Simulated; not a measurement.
# Timings for RhCu3N4: PBE and r²SCAN

The system is a crystal of composition RhCu3N4. A run at the r²SCAN level (8 atoms, 6×6×4 k mesh) finished in 78 s, on 1 thread of an Arm Neoverse V1. Every run below took under five minutes.

Cell: 8 atoms, space group P-4m2, edges of 4.902, 4.902 and 7.546 Å, angles of 90°, 22.66 Å³ per atom. Single points with forces and stress, computed with an electronic-structure code. Settings: no spin polarisation. Each run used 1 thread of an Arm Neoverse V1.

| Method | Basis | k mesh | Gap (eV) | Pressure (GPa) | Largest force (eV/Å) | Wall time |
| --- | --- | --- | --- | --- | --- | --- |
| PBE | PAW, 420 eV | 4×4×4 | none | 0.3 | 0.120 | 19 s |
| r²SCAN | PAW, 500 eV | 6×6×4 | none | −2.0 | 0.996 | 78 s |

No ratio is drawn from the two times, since the runs differ in settings.

The r²SCAN run was launched with `dft run input.yaml --threads 1 --pin off --max-ram 2560MiB --backend cpu --events-out ev --progress --plain --runs-dir out`.

Times are wall-clock times, each measured once on a host shared with other jobs, which makes it rough. The program was a development build of December 2026, and later builds may differ in speed. The results hold for the settings shown, and need not be converged.
